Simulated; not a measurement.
# Timings for HfZr2Te6: PBE and r²SCAN

The system is a crystal of composition HfZr2Te6. A run at the r²SCAN level (9 atoms, 6×6×6 k mesh) took 2.5 min, on 4 threads of an Arm Neoverse V1.

Cell: 9 atoms, space group P-31m, edges of 6.894, 6.894 and 7.113 Å, angles of 90°, 90° and 120°, 32.54 Å³ per atom. Single points with forces and stress, computed with an electronic-structure code. Settings: no spin polarisation. Each one ran with 4 threads of an Arm Neoverse V1.
- PBE (plane waves to 420 eV with PAW; 6×6×4 mesh): 7.4 s; no gap, pressure 0.0 GPa, largest force 0.018 eV/Å
- r²SCAN (plane waves to 500 eV with PAW; 6×6×6 mesh; also bands on a path, DOS, Bader charges, populations and fields on a grid): 2.5 min; no gap, pressure −0.1 GPa, largest force 0.140 eV/Å

No ratio is drawn from the two times, since the runs differ in settings.

The r²SCAN run was launched with `dft run input.yaml --threads 4 --pin off --max-ram 8192MiB --backend cpu --events-out ev --progress --plain --runs-dir out`.

Times are wall-clock times, each measured once on a host shared with other jobs, which makes it rough. The program was a development build of December 2026, and later builds may differ in speed. The results hold for the settings shown, and need not be converged.
